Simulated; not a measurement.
# C4H2BrClO: results and run times by method

C4H2BrClO (SMILES Clc1coc(Br)c1) has 9 atoms, and is taken here as neutral and with spin multiplicity 1. A run at the CCSD(T)/def2-SVP level (130 basis functions) needed 95 s, on 2 threads of an AMD EPYC (Zen 3). Every run below took under five minutes.

Neighbour distances include: C–Br 1.87 Å, C–Cl 1.73 Å, C–O 1.35 to 1.36 Å, C–C 1.37 to 1.44 Å. Single points, computed with an electronic-structure code. Hardware for each run: 2 threads of an AMD EPYC (Zen 3).
- MP2 (def2-TZVPP, 273 functions; 19 frozen orbitals): 38 s; energy −3260.78356 hartree, correlation energy −1.32113 hartree
- CCSD(T) (def2-SVP, 130 functions; 19 frozen orbitals): 95 s; energy −3259.85551 hartree, correlation energy −1.13010 hartree

No ratio is drawn from the two times, since the runs differ in settings.

Another geometry was used too. Neighbour distances include: C–Br 1.86 Å, C–Cl 1.70 Å, C–O 1.34 to 1.35 Å, C–C 1.36 to 1.42 Å. Single point, run with an electronic-structure code. Settings: def2-SVP (130 functions); no search from other starts. r²SCAN-D4 took 7.8 s on 2 threads of an AMD EPYC (Zen 3). Result: energy −3262.38568 hartree, HOMO–LUMO gap 4.82 eV.

The CCSD(T)/def2-SVP run was launched with `dft run input.yaml --threads 2 --pin off --max-ram 5220MiB --events-out events.jsonl --progress --plain --runs-dir runs`.

Each time is the wall time of a single run on a shared host, where other jobs can slow it. The program was a development build of December 2026, and later builds may differ in speed. Unless noted, its times include a search for a lower state from other starts. Results belong to these settings; their convergence is not shown here.
